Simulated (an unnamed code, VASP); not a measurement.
# The cost of calculations on LuTl2N3

The system is a crystal of composition LuTl2N3. A relaxation of cell and atoms at the r²SCAN+rVV10 level (6 atoms, 12×12×4 k mesh) needed 66 s in the unnamed code, on 2 threads of an AMD EPYC 7R13 (Zen 3).

Starting cell: 6 atoms, space group P-3m1, edges of 3.431, 3.431 and 8.216 Å, angles of 90°, 90° and 120°, 13.96 Å³ per atom. Relaxation of cell and atoms, run with the unnamed code. Settings: plane waves to 500 eV with PAW; a 12×12×4 k mesh; no spin polarisation. r²SCAN+rVV10 took 66 s on 2 threads of an AMD EPYC 7R13 (Zen 3). Result: relaxed volume 13.95 Å³/atom, no gap.

The cell is the same as at the start above. Single point with forces, stress and fields on a grid, run with VASP 6.6.1. Settings: plane waves to 600 eV with PAW (Lu, N, Tl_d); a 6×6×2 k mesh; no spin polarisation; PBEsol, with 1 MPI rank on an Intel Xeon. Result: no gap, pressure 0.4 GPa, largest force 0.033 eV/Å.

The r²SCAN+rVV10 run was launched with `dft run input.yaml --threads 2 --pin off --max-ram 29491MiB --backend cpu --events-out ev --progress --plain --runs-dir out`.

Each time is the wall time of a single run on a shared host, where other jobs can slow it. The times of the unnamed code are those of a development build of December 2026. The results hold for the settings shown, and need not be converged.
